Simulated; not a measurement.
# Ga8P7N: results and run times by method

The system is a periodic cell of composition Ga8P7N. A relaxation of cell and atoms at the r²SCAN level (16 atoms, 4×4×4 k mesh) needed 59 s, on 8 threads of an AMD EPYC 9R45 (Zen 5). Every run below took under five minutes.

Starting cell: 16 atoms, space group P1, edges of 6.530, 6.530 and 7.541 Å, angles of 90°, 106.8° and 99.6°, 18.95 Å³ per atom. Relaxations of cell and atoms, computed with an electronic-structure code. Settings: a 4×4×4 k mesh; no spin polarisation.
- LDA (plane waves to 420 eV with PAW (an earlier set)): 43 s on 8 threads of an Intel Xeon 6975P-C (Granite Rapids); relaxed volume 18.30 Å³/atom, gap 0.71 eV
- PBE (plane waves to 420 eV with PAW (an earlier set)): 43 s on 8 threads of an Intel Xeon 6975P-C (Granite Rapids); relaxed volume 19.50 Å³/atom, gap 0.62 eV
- r²SCAN (plane waves to 500 eV with PAW (an earlier set)): 59 s on 8 threads of an AMD EPYC 9R45 (Zen 5); relaxed volume 18.92 Å³/atom, gap 1.08 eV

No ratio to PBE is drawn for r²SCAN, since the runs differ in hardware and settings.

The r²SCAN run was launched with `dft run input.yaml --threads 8 --pin off --max-ram 22528MiB --backend cpu --events-out ev --progress --plain --runs-dir out`.

Times are wall-clock times, each measured once on a host shared with other jobs, which makes it rough. The program was a development build of December 2026, and later builds may differ in speed. Gaps are read on the k mesh, which can miss the band edges. Results belong to these settings; their convergence is not shown here.
